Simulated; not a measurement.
Timings for Si6H3: PBE, CCSD(T) and more

Si6H3 has 9 atoms, and is taken here with a charge of +1 and with spin multiplicity 1. A run at the CCSD(T)/def2-TZVPP level (294 basis functions) needed 11 min, on 4 threads of an Arm Neoverse V2, building on an earlier run.

Neighbour distances: Si–Si 2.29 to 2.69 Å, Si–H 1.48 to 1.49 Å. Single points, run with an electronic-structure code. Settings: no search from other starts; started from an earlier run. Hardware for each run: 4 threads of an Arm Neoverse V2.

Method      Basis                       Energy (hartree)  Correlation energy (hartree)  HOMO–LUMO gap (eV)  Wall time  Notes
PBE-D4      def2-TZVP (240 functions)   −1737.65257       –                             1.61                3.6 s      also forces
r²SCAN-D4   def2-TZVP (240 functions)   −1738.34577       –                             1.78                7.0 s
LC-ωPBE     def2-TZVP (240 functions)   −1737.87053       –                             6.89                4.2 s
PBE0-D4     def2-TZVP (240 functions)   −1737.79221       –                             3.00                6.5 s
r²SCAN0-D4  def2-TZVP (240 functions)   −1738.31203       –                             3.09                9.0 s
CCSD(T)     def2-TZVPP (294 functions)  −1735.79988       −0.77836                      –                   11 min     30 frozen orbitals

No ratio to PBE-D4/def2-TZVP is drawn for the higher levels, since the runs differ in settings.

The CCSD(T)/def2-TZVPP run was launched with:
    dft run in.yaml --threads 4 --pin off --events-out ev --progress --plain --max-ram 4787MiB

Each time is the wall time of a single run on a host shared with other jobs, which makes it rough. The program was a development build of December 2026, and later builds may differ in speed. Results belong to these settings; their convergence is not shown here.
